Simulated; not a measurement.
# How long does CCSD(T) take for C6H5O2P?

C6H5O2P (SMILES O=Cc1pcccc1O) has 14 atoms, and is taken here as neutral and with spin multiplicity 1. A run at the CCSD(T)/def2-SVP level (155 basis functions) finished in 2.4 min, on 2 threads of an Intel Xeon at 2.5 GHz (Skylake/Cascade Lake). Every run below took under five minutes.

Neighbour distances include: C–P 1.72 to 1.75 Å, C–O 1.23 to 1.32 Å, C–C 1.38 to 1.45 Å, O–H 1.00 Å. Single points, computed with an electronic-structure code. Each run used 2 threads of an Intel Xeon at 2.5 GHz (Skylake/Cascade Lake).
- MP2 (def2-TZVPP, 360 functions; 13 frozen orbitals): 53 s; energy −722.27319 hartree, correlation energy −1.54826 hartree
- CCSD(T) (def2-SVP, 155 functions; 13 frozen orbitals): 2.4 min; energy −721.52013 hartree, correlation energy −1.34883 hartree

No ratio is drawn from the two times, since the runs differ in settings.

Another geometry was used too. Neighbour distances include: C–P 1.72 to 1.76 Å, C–O 1.22 to 1.33 Å, C–C 1.38 to 1.44 Å, O–H 0.99 Å. Single point, computed with an electronic-structure code. Settings: def2-SVP (155 functions); no search from other starts. r²SCAN-D4 took 6.9 s on 2 threads of an Intel Xeon at 2.5 GHz (Skylake/Cascade Lake). Result: energy −722.82888 hartree, HOMO–LUMO gap 3.13 eV.

The CCSD(T)/def2-SVP run was launched with `dft run input.yaml --threads 2 --pin off --max-ram 5220MiB --events-out events.jsonl --progress --plain --runs-dir runs`.

Times are wall-clock times, each measured once on a host shared with other jobs, which makes it rough. The times of the program are those of a development build of December 2026. Unless noted, its times include a search for a lower state from other starts. The results hold for the settings shown, and need not be converged.
